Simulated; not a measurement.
# How long does PBE0 take for C4H11Cl3GaN?

C4H11Cl3GaN has 20 atoms, and is taken here as neutral and with spin multiplicity 3, which need not be its ground state. A run at the PBE0-D4/def2-TZVP level (380 basis functions) finished in 21 s, on one NVIDIA H100 GPU and 2 threads of an AMD EPYC 7R13 (Zen 3).

Neighbour distances include: Ga–Cl 2.18 to 2.19 Å, Ga–N 2.09 Å, C–N 1.51 Å, C–C 1.53 to 1.54 Å. Single points, computed with an electronic-structure code. Settings: def2-TZVP (380 functions); unrestricted; no search from other starts. Each run used one NVIDIA H100 GPU and 2 threads of an AMD EPYC 7R13 (Zen 3).

| Method | Energy (hartree) | Wall time | Notes |
| --- | --- | --- | --- |
| PBE-D4 | −3518.26091 | 9.5 s | started from an earlier run |
| r²SCAN-D4 | −3519.15635 | 12 s | started from an earlier run |
| PBE0-D4 | −3518.41948 | 21 s |  |

No ratio to PBE-D4 is drawn for r²SCAN-D4 or PBE0-D4, because of different settings or a start from an earlier run.

The PBE0-D4 run was launched with `dft run in.yaml --threads 2 --pin off --events-out ev --progress --plain --max-ram 32768MiB --backend cuda --devices 0, --max-vram 18GiB`.

Each time is the wall time of a single run on a shared host, where other jobs can slow it. Other jobs may have used the GPU too. The program was a development build of December 2026, and later builds may differ in speed. The results hold for the settings shown, and need not be converged.
